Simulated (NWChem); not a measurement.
# How long does B3LYP take for CH3N2OSi?

CH3N2OSi (SMILES N#C[Si](N)O) has 8 atoms, and is taken here as neutral and with spin multiplicity 2. A run at the B3LYP/6-31G* level (85 basis functions) took 36 s in NWChem, on 1 thread of an AMD EPYC 9R45 (Zen 5). Every run below took under a minute.

Neighbour distances include: Si–O 1.62 Å, Si–N 1.73 Å, Si–C 1.84 Å, C–N 1.15 Å. Single points with forces, run with NWChem 7.3.0. Settings: unrestricted. Each run used 1 thread of an AMD EPYC 9R45 (Zen 5).

| Method | Basis | Energy (hartree) | Dipole (D) | Wall time | Notes |
| --- | --- | --- | --- | --- | --- |
| HF | 3-21G (55 functions) | −509.57583 | 4.26 | 5.1 s |  |
| B3LYP | 6-31G* (85 functions) | −514.13222 | 4.68 | 36 s | Cartesian functions |

No ratio is drawn from the two times, since the runs differ in settings.

The B3LYP/6-31G* run was launched with `python run.py`.

Times are wall-clock times, each measured once on a host shared with other jobs, which makes it rough. The results hold for the settings shown, and need not be converged.
